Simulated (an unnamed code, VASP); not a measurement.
# How long does PBE0 take for CaI?

The system is a crystal of composition CaI. A run at the PBE0 level (2 atoms, 4×4×4 k mesh) needed 13 s in the unnamed code, on 2 threads of an Arm Neoverse V2.

Cell: 2 atoms, space group P-6m2, edges of 4.147, 4.147 and 4.576 Å, angles of 90°, 90° and 120°, 34.08 Å³ per atom. Single points with forces and stress, run with the unnamed code. Settings: no spin polarisation.
- PBE (plane waves to 420 eV with PAW; 4×4×4 mesh): 0.89 s on 2 threads of an Arm Neoverse V2; no gap, pressure −0.3 GPa
- r²SCAN (plane waves to 500 eV with PAW; 6×6×4 mesh): 13 s on 1 thread of an Intel Xeon at 2.5 GHz (Skylake/Cascade Lake); no gap, pressure −0.8 GPa
- PBE0 (plane waves to 420 eV with PAW; 4×4×4 mesh; also fields on a grid): 13 s on 2 threads of an Arm Neoverse V2; no gap, pressure −0.5 GPa

No ratio to PBE is drawn for r²SCAN or PBE0, since the runs differ in hardware or settings.

The starting cell is the same as above. Relaxations of cell and atoms, run with VASP 6.6.1. Settings: plane waves to 600 eV with PAW (Ca_sv, I); an 8×8×7 k mesh; no spin polarisation. Each one ran with 1 MPI rank on an Intel Xeon 6975P-C (Granite Rapids).
- PBE-D3(BJ): relaxed volume 31.72 Å³/atom, no gap
- r²SCAN-D4: relaxed volume 32.82 Å³/atom, no gap

The cell relaxes to 32.82 Å³ per atom with r²SCAN-D4, against 31.72 with PBE-D3(BJ).

The PBE0 run was launched with `dft run input.yaml --threads 2 --pin off --max-ram 5632MiB --backend cpu --events-out ev --progress --plain --runs-dir out`.

Times are wall-clock times, each measured once on a host shared with other jobs, which makes it rough. The unnamed code was a development build of December 2026, and later builds may differ in speed. The results hold for the settings shown, and need not be converged.
